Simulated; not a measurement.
CH4OSi: results and run times by method

CH4OSi has 7 atoms, and is taken here as neutral and with spin multiplicity 1. A run at the CCSD(T)/def2-TZVPP level (160 basis functions) needed 6.0 s, on 2 threads of an AMD EPYC 9R45 (Zen 5). Every run below took under ten seconds.

Neighbour distances: Si–O 1.51 Å, Si–C 1.68 Å, C–H 1.08 Å, H–H 0.76 Å. No bond of normal length joins CH2OSi and H2, which come within 2.29 Å. Single points, computed with an electronic-structure code. Settings: def2-TZVPP (160 functions). Hardware for each run: 2 threads of an AMD EPYC 9R45 (Zen 5).

Method     Energy (hartree)  Correlation energy (hartree)  HOMO–LUMO gap (eV)  Wall time  Notes
PBE-D4     −404.91794        –                             –                   0.55 s
r²SCAN-D4  −405.10708        –                             –                   0.95 s
B3LYP-D4   −405.22800        –                             –                   0.70 s
PBE0-D4    −404.93873        –                             5.25                0.65 s
ωB97M-V    −405.12602        –                             –                   1.9 s
CCSD(T)    −404.52980        −0.59052                      –                   6.0 s      7 frozen orbitals

At the same numerical settings on the same kind of machine, CCSD(T) took about 3.2 times as long as ωB97M-V.

The CCSD(T) run was launched with:
    dft run in.yaml --threads 2 --pin off --events-out ev --progress --plain --max-ram 4352MiB

Each time is the wall time of a single run on a shared host, where other jobs can slow it. The program was a development build of December 2026, and later builds may differ in speed. Unless noted, its times include a search for a lower state from other starts. Results belong to these settings; their convergence is not shown here.
